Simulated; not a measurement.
# The cost of calculations on Sr2Si

The system is a crystal of composition Sr2Si. A relaxation of cell and atoms at the r²SCAN+rVV10 level (9 atoms, 6×4×4 k mesh) took 3.7 min, on 4 threads of an Arm Neoverse V1. Every run below took under five minutes.

Starting cell: 9 atoms, space group P31m, edges of 4.884, 8.270 and 8.270 Å, angles of 60°, 90° and 90°, 32.14 Å³ per atom. Relaxation of cell and atoms, computed with an electronic-structure code. Settings: plane waves to 500 eV with PAW; a 6×4×4 k mesh; no spin polarisation. r²SCAN+rVV10 took 3.7 min on 4 threads of an Arm Neoverse V1. Result: relaxed volume 33.00 Å³/atom, gap 0.16 eV.

Starting cell: 9 atoms, edges of 5.007, 8.323 and 8.323 Å, angles of 60.1°, 90° and 90°, 33.40 Å³ per atom. Relaxation of cell and atoms, run with an electronic-structure code. Settings: plane waves to 420 eV with PAW; a 4×4×4 k mesh; no spin polarisation. PBEsol took 76 s on 4 threads of an Arm Neoverse V1. Result: relaxed volume 32.14 Å³/atom, gap 0.15 eV.

The r²SCAN+rVV10 run was launched with `dft run input.yaml --threads 4 --pin off --max-ram 4608MiB --backend cpu --events-out ev --progress --plain --runs-dir out`.

Each time is the wall time of a single run on a shared host, where other jobs can slow it. The times of the program are those of a development build of December 2026. Gaps are read on the k mesh, which can miss the band edges. Results belong to these settings; their convergence is not shown here.
